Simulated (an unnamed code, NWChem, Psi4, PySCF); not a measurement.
# NaF: results and run times by method

NaF (SMILES [F][Na]) has 2 atoms, and is taken here as neutral and with spin multiplicity 3, which need not be its ground state. A run at the CCSD(T)/cc-pVTZ level (64 basis functions) needed 6.0 s in the unnamed code, on 1 thread of an Arm Neoverse V2.

Neighbour distances: Na–F 1.92 Å. Single points, run with the unnamed code. Settings: unrestricted.

| Method | Basis | Energy (hartree) | Correlation energy (hartree) | Wall time | Hardware | Notes |
| --- | --- | --- | --- | --- | --- | --- |
| PBE | cc-pVTZ (64 functions) | −261.80638 | – | 9.9 s | 1 thread, Arm Neoverse V2 |  |
| SVWN5 | cc-pVTZ (64 functions) | −260.52352 | – | 4.5 s | 1 thread, Arm Neoverse V2 |  |
| r²SCAN | cc-pVTZ (64 functions) | −261.95042 | – | 14 s | 1 thread, Arm Neoverse V2 |  |
| HF | cc-pVTZ (64 functions) | −261.23739 | – | 1.1 s | 1 thread, Arm Neoverse V2 |  |
| HSE06 | cc-pVTZ (64 functions) | −261.81923 | – | 8.4 s | 1 thread, Arm Neoverse V2 |  |
| PBE0 | cc-pVTZ (64 functions) | −261.82825 | – | 7.2 s | 1 thread, Arm Neoverse V2 |  |
| ωB97M-V | cc-pVTZ (64 functions) | −261.97839 | – | 63 s | 1 thread, Arm Neoverse V2 |  |
| B2PLYP | cc-pVTZ (64 functions) | −261.85675 | – | 11 s | 1 thread, Arm Neoverse V2 | 2 frozen orbitals |
| MP2 | cc-pVTZ (64 functions) | −261.44998 | −0.21259 | 1.4 s | 1 thread, Arm Neoverse V2 | 2 frozen orbitals |
| RPA@PBE | cc-pVTZ (64 functions) | −261.60278 | −0.37857 | 16 s | 1 thread, Arm Neoverse V2 | 2 frozen orbitals |
| CCSD(T) | cc-pVTZ (64 functions) | −261.46685 | −0.22947 | 6.0 s | 1 thread, Arm Neoverse V2 | 2 frozen orbitals |
| CCSDT | STO-3G (14 functions) | −257.68023 | −0.04416 | 1.6 s | 1 thread, Arm Neoverse V1 | 2 frozen orbitals |
| CCSDT(Q) | STO-3G (14 functions) | −257.68009 | −0.04402 | 3.9 s | 1 thread, Arm Neoverse V1 | 2 frozen orbitals |
| CCSDTQ | STO-3G (14 functions) | −257.68010 | −0.04403 | 55 s | 1 thread, Arm Neoverse V1 | 2 frozen orbitals |
| full CI | STO-3G (14 functions) | −257.68008 | – | 1.1 s | 1 thread, Arm Neoverse V1 | 2 frozen orbitals |

No ratio to PBE/cc-pVTZ is drawn for the higher levels, because of different hardware or settings or searches for a lower state. MP2/cc-pVTZ gives 93 % of the correlation energy of CCSD(T)/cc-pVTZ.

The geometry is the same as above. Single points, run with Psi4 1.11. Settings: cc-pVTZ (64 functions); unrestricted.

| Method | Energy (hartree) | Correlation energy (hartree) | Dipole (D) | Notes |
| --- | --- | --- | --- | --- |
| PBE | −261.80637 | – | 1.75 | also forces |
| r²SCAN | −261.95040 | – | 2.07 |  |
| HF | −261.23739 | – | 2.70 |  |
| PBE0 | −261.82825 | – | 1.99 |  |
| B2PLYP | −261.85675 | – | – | 2 frozen orbitals; density fitting for correlation |
| MP2 | −261.44998 | −0.21259 | – | 2 frozen orbitals |
| MP3 | −261.46102 | −0.22363 | – | 2 frozen orbitals |
| CCSD(T) | −261.46685 | −0.22947 | – | 2 frozen orbitals |

MP2 gives 93 % of the correlation energy of CCSD(T).

The geometry is the same as above. Single points, run with PySCF 2.14.0. Settings: STO-6G (14 functions); unrestricted. Each run used 1 thread of an Intel Xeon Platinum 8259CL (Cascade Lake).

| Method | Energy (hartree) | Correlation energy (hartree) | Dipole (D) | Notes |
| --- | --- | --- | --- | --- |
| PBE | −260.42029 | – | 1.50 |  |
| r²SCAN | −260.59925 | – | 1.50 |  |
| PBE0 | −260.47310 | – | 1.47 |  |
| B2PLYP | −260.45080 | – | – | 2 frozen orbitals |
| MP2 | −259.96744 | −0.04054 | – | 2 frozen orbitals |
| CISD | −259.96891 | −0.04201 | – | 2 frozen orbitals |
| CCSD(T) | −259.97080 | −0.04391 | – | 2 frozen orbitals |
| CCSDT | −259.97082 | −0.04393 | – | 2 frozen orbitals |

The geometry is the same as above. Single points, computed with NWChem 7.3.0. Settings: cc-pVTZ (64 functions); unrestricted.

| Method | Energy (hartree) | Correlation energy (hartree) | Dipole (D) | Notes |
| --- | --- | --- | --- | --- |
| PBE | −261.80638 | – | 1.75 |  |
| r²SCAN | −261.95042 | – | – |  |
| HF | −261.23739 | – | – |  |
| B3LYP | −262.03787 | – | 1.77 |  |
| B2PLYP | −261.85675 | – | – | 2 frozen orbitals |
| MP2 | −261.44998 | −0.21259 | – | 2 frozen orbitals |
| MP3 | −261.46102 | −0.22363 | – | 2 frozen orbitals |
| CCSD(T) | −261.46685 | −0.22947 | – | 2 frozen orbitals |

MP2 gives 93 % of the correlation energy of CCSD(T).

The CCSD(T)/cc-pVTZ (unnamed code) run was launched with `dft run job.yaml --threads 1 --pin off --max-ram 3480MiB --events-out events.jsonl --progress --plain --runs-dir runs`.

Each time is the wall time of a single run on a host shared with other jobs, which makes it rough. The times of the unnamed code are those of a development build of December 2026. Unless noted, its times include a search for a lower state from other starts. Results belong to these settings; their convergence is not shown here.
